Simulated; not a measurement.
# What r²SCAN and PBE0 cost for AlH4OF

AlH4OF has 7 atoms, and is taken here as neutral and with spin multiplicity 1. A geometry optimisation at the PBE0-D4/cc-pVDZ level (66 basis functions) took 21 s, on 1 thread of an Arm Neoverse V1. Every run below took under a minute.

Neighbour distances at the start: Al–F 1.70 Å, Al–H 1.58 to 1.59 Å, O–H 0.97 to 0.99 Å. No bond of normal length joins AlH2F and H2O, which come within 2.12 Å. Geometry optimisation, run with an electronic-structure code. Settings: cc-pVDZ (66 functions). PBE0-D4 took 21 s on 1 thread of an Arm Neoverse V1. Result: energy −419.69342 hartree, dipole 4.04 D.

Neighbour distances at the start: Al–F 1.69 Å, Al–H 1.58 Å, O–H 0.97 to 0.99 Å. No bond of normal length joins AlH2F and H2O, which come within 2.12 Å. Geometry optimisation, run with an electronic-structure code. Settings: def2-SVP (66 functions). r²SCAN-D4 took 34 s on 1 thread of an AMD EPYC 7R43 (Zen 3). Result: energy −419.66216 hartree, dipole 4.33 D.

The PBE0-D4/cc-pVDZ run was launched with `dft run input.yaml --threads 1 --pin off --max-ram 2048MiB --backend cpu --events-out ev --progress --plain --runs-dir out`.

Times are wall-clock times, each measured once on a shared host, where other jobs can slow it. The program was a development build of December 2026, and later builds may differ in speed. Unless noted, its times include a search for a lower state from other starts. The results hold for the settings shown, and need not be converged.
